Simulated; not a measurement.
# C2H4GeO: results and run times by method

C2H4GeO has 8 atoms, and is taken here with a charge of −1 and with spin multiplicity 2. A run at the B3LYP5/def2-TZVP level (165 basis functions) took 15 s, on 2 threads of an AMD EPYC 9B14. Every run below took under a minute.

Neighbour distances include: Ge–C 1.90 Å, C–O 1.33 to 1.73 Å, C–C 1.29 Å, Ge–H 1.53 Å. Single point with forces, run with an electronic-structure code. Settings: pcseg-2 (189 functions); restricted open-shell. BLYP took 13 s on 2 threads of an AMD EPYC 9B14. Result: energy −2230.79161 hartree.

Another geometry was used too. Neighbour distances include: Ge–C 1.99 Å, C–O 1.40 Å, C–C 1.35 Å, Ge–H 1.61 Å. The geometry need not be a minimum. Single point with forces, computed with an electronic-structure code. Settings: def2-TZVP (165 functions); restricted open-shell. B3LYP5 took 15 s on 2 threads of an AMD EPYC 9B14. Result: energy −2230.54702 hartree.

The B3LYP5/def2-TZVP run was launched with `dft run in.yaml --threads 2 --pin off --events-out ev --progress --plain --max-ram 4352MiB`.

Times are wall-clock times, each measured once on a shared host, where other jobs can slow it. The times of the program are those of a development build of December 2026. Unless noted, its times include a search for a lower state from other starts. Results belong to these settings; their convergence is not shown here.
